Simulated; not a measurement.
# C3H8MgSn at 4 levels of theory: results, times and hardware

C3H8MgSn has 13 atoms, and is taken here as neutral and with spin multiplicity 1. A run at the CCSD(T)/def2-SVP level (126 basis functions) took 64 s, on 2 threads of an Intel Xeon at 2.5 GHz (Skylake/Cascade Lake).

Neighbour distances include: Mg–Sn 3.00 Å, Sn–C 2.31 Å, Mg–C 2.44 to 2.69 Å, C–C 1.37 to 1.45 Å. Single points, computed with an electronic-structure code. Settings: core potential. Each one ran with 2 threads of an Intel Xeon at 2.5 GHz (Skylake/Cascade Lake).

| Method | Basis | Energy (hartree) | Correlation energy (hartree) | HOMO–LUMO gap (eV) | Dipole (D) | Wall time | Notes |
| --- | --- | --- | --- | --- | --- | --- | --- |
| PBE0 | def2-SVPD (177 functions) | −533.07829 | – | 4.93 | 2.94 | 22 s | also forces |
| MP2 | def2-TZVPP (287 functions) | −532.28368 | −1.05443 | – | – | 36 s | 8 frozen orbitals |
| CCSD(T) | def2-SVP (126 functions) | −531.68033 | −0.66487 | – | – | 64 s | 8 frozen orbitals |

No ratio to PBE0/def2-SVPD is drawn for MP2/def2-TZVPP or CCSD(T)/def2-SVP, since the runs differ in settings.

Another geometry was used too. Neighbour distances include: Mg–Sn 2.90 Å, Sn–C 2.31 Å, Mg–C 2.56 to 2.59 Å, C–C 1.34 to 1.46 Å. Single point, run with an electronic-structure code. Settings: def2-SVP (126 functions); no search from other starts; core potential. r²SCAN-D4 took 7.2 s on 2 threads of an Intel Xeon at 2.5 GHz (Skylake/Cascade Lake). Result: energy −533.28704 hartree.

The CCSD(T)/def2-SVP run was launched with `dft run input.yaml --threads 2 --pin off --max-ram 4350MiB --events-out events.jsonl --progress --plain --runs-dir runs`.

Times are wall-clock times, each measured once on a host shared with other jobs, which makes it rough. The times of the program are those of a development build of December 2026. Unless noted, its times include a search for a lower state from other starts. Results belong to these settings; their convergence is not shown here.
